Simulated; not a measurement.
# What r²SCAN and CCSD(T) cost for BSi2NH8S

BSi2NH8S (SMILES [SiH3]N[SiH]1[BH2-][SH+]1) has 13 atoms, and is taken here as neutral and with spin multiplicity 1. A run at the CCSD(T)/def2-SVP level (122 basis functions) finished in 8.1 s, on 2 threads of an Intel Xeon 6975P-C (Granite Rapids). Every run below took under a minute.

Neighbour distances include: Si–S 2.37 Å, B–S 2.06 Å, Si–N 1.73 to 1.75 Å, B–Si 1.95 Å. Single points, run with an electronic-structure code. Hardware for each run: 2 threads of an Intel Xeon 6975P-C (Granite Rapids).

| Method | Basis | Energy (hartree) | Correlation energy (hartree) | Wall time | Notes |
| --- | --- | --- | --- | --- | --- |
| MP2 | def2-TZVPP (300 functions) | −1060.05569 | −0.75917 | 9.9 s | 17 frozen orbitals |
| CCSD(T) | def2-SVP (122 functions) | −1059.54701 | −0.69144 | 8.1 s | 17 frozen orbitals |

No ratio is drawn from the two times, since the runs differ in settings.

Another geometry was used too. Neighbour distances include: Si–S 2.42 Å, B–S 2.01 Å, Si–N 1.73 to 1.75 Å, B–Si 1.93 Å. Single point, run with an electronic-structure code. Settings: def2-SVP (122 functions); no search from other starts. r²SCAN-D4 took 1.6 s on 2 threads of an Intel Xeon 6975P-C (Granite Rapids). Result: energy −1061.13157 hartree, HOMO–LUMO gap 4.75 eV.

The CCSD(T)/def2-SVP run was launched with `dft run input.yaml --threads 2 --pin off --max-ram 5220MiB --events-out events.jsonl --progress --plain --runs-dir runs`.

Times are wall-clock times, each measured once on a host shared with other jobs, which makes it rough. The program was a development build of December 2026, and later builds may differ in speed. Unless noted, its times include a search for a lower state from other starts. Results belong to these settings; their convergence is not shown here.
